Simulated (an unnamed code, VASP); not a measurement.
# MnBr3 at 4 levels of theory: results, times and hardware

The system is a crystal of composition MnBr3. A run at the HSE06 level (4 atoms, 4×4×4 k mesh) finished in 74 s in the unnamed code, on 2 threads of an Arm Neoverse V2, building on an earlier run.

Cell: 4 atoms, space group Pm-3m, edges of 5.259 Å, angles of 90°, 36.36 Å³ per atom. Single points with forces, stress and populations, computed with the unnamed code. Settings: plane waves to 420 eV with PAW. Each one ran with 2 threads of an Arm Neoverse V2.

| Method | k mesh | Gap (eV) | Pressure (GPa) | Net moment (μB) | Wall time | Notes |
| --- | --- | --- | --- | --- | --- | --- |
| PBE+U | 6×6×6 | none | −3.4 | – | 6.5 s | U = 3.9 eV on Mn; no spin polarisation |
| HSE06 | 4×4×4 | none | −1.7 | 4.00 | 74 s | spin-polarised; started from an earlier run; also fields on a grid |

No cost ratio is given, since the runs differ in settings.

Another cell: 4 atoms, space group Pm-3m, edges of 5.090 Å, angles of 90°, 32.98 Å³ per atom. Single points with populations, run with VASP 6.6.1. Settings: an 8×8×8 k mesh; spin-polarised.

| Method | Basis | Gap (eV) | Pressure (GPa) | Net moment (μB) |
| --- | --- | --- | --- | --- |
| PBE | PAW (Br, Mn_pv), 500 eV | none | 0.0 | 4.14 |
| r²SCAN | PAW (Br, Mn_pv), 520 eV | none | 0.0 | 4.26 |

The HSE06 run was launched with `dft run input.yaml --threads 2 --pin off --max-ram 2662MiB --backend cpu --events-out ev --progress --plain --runs-dir out`.

Times are wall-clock times, each measured once on a shared host, where other jobs can slow it. The times of the unnamed code are those of a development build of December 2026. With spin, its times can include a search for a lower state. Results belong to these settings; their convergence is not shown here.
